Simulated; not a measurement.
# How long does CCSD(T) take for C6H4O2S?

C6H4O2S (SMILES O=Cc1cc(=S)cco1) has 13 atoms, and is taken here as neutral and with spin multiplicity 1. A run at the CCSD(T)/def2-SVP level (150 basis functions) finished in 58 s, on 4 threads of an Arm Neoverse V1. Every run below took under a minute.

Neighbour distances: C–S 1.66 Å, C–O 1.21 to 1.36 Å, C–C 1.35 to 1.49 Å, C–H 1.09 to 1.12 Å. Single points, computed with an electronic-structure code. Each run used 4 threads of an Arm Neoverse V1.
- MP2 (def2-TZVPP, 346 functions; 13 frozen orbitals): 18 s; energy −778.44888 hartree, correlation energy −1.55212 hartree
- CCSD(T) (def2-SVP, 150 functions; 13 frozen orbitals): 58 s; energy −777.67323 hartree, correlation energy −1.35013 hartree

No ratio is drawn from the two times, since the runs differ in settings.

Another geometry was used too. Neighbour distances: C–S 1.65 Å, C–O 1.20 to 1.36 Å, C–C 1.34 to 1.47 Å, C–H 1.08 to 1.10 Å. Single point, computed with an electronic-structure code. Settings: def2-SVP (150 functions); no search from other starts. r²SCAN-D4 took 2.8 s on 4 threads of an Arm Neoverse V1. Result: energy −779.00315 hartree.

The CCSD(T)/def2-SVP run was launched with `dft run input.yaml --threads 4 --pin off --max-ram 7830MiB --events-out events.jsonl --progress --plain --runs-dir runs`.

Each time is the wall time of a single run on a shared host, where other jobs can slow it. The program was a development build of December 2026, and later builds may differ in speed. Unless noted, its times include a search for a lower state from other starts. Results belong to these settings; their convergence is not shown here.
